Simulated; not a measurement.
# Timings for C6H16BN: CAM-B3LYP and PBE0-DH

C6H16BN (SMILES BN(CC)C(C)(C)C) has 24 atoms, and is taken here as neutral and with spin multiplicity 3, which need not be its ground state. A run at the PBE0-DH/def2-SVPD level (288 basis functions) took 16 s, on one NVIDIA H100 GPU and 4 threads of an AMD EPYC 7R13 (Zen 3).

Neighbour distances include: C–N 1.47 to 1.48 Å, B–N 1.39 Å, C–C 1.52 to 1.53 Å, C–H 1.09 Å. Single points, run with an electronic-structure code. Each one ran with one NVIDIA H100 GPU and 4 threads of an AMD EPYC 7R13 (Zen 3).
- CAM-B3LYP-D4 (ANO-RCC-VTZP, 464 functions; restricted open-shell; scalar-relativistic): 14 s; energy −317.79675 hartree
- PBE0-DH (def2-SVPD, 288 functions; 8 frozen orbitals; unrestricted; also forces): 16 s; energy −317.10277 hartree

No cost ratio is given, since the runs differ in settings.

The PBE0-DH/def2-SVPD run was launched with `dft run in.yaml --threads 4 --pin off --events-out ev --progress --plain --max-ram 66560MiB --backend cuda --devices 0, --max-vram 37GiB`.

Each time is the wall time of a single run on a shared host, where other jobs can slow it. Other jobs may have used the GPU too. The times of the program are those of a development build of December 2026. Unless noted, its times include a search for a lower state from other starts. The results hold for the settings shown, and need not be converged.
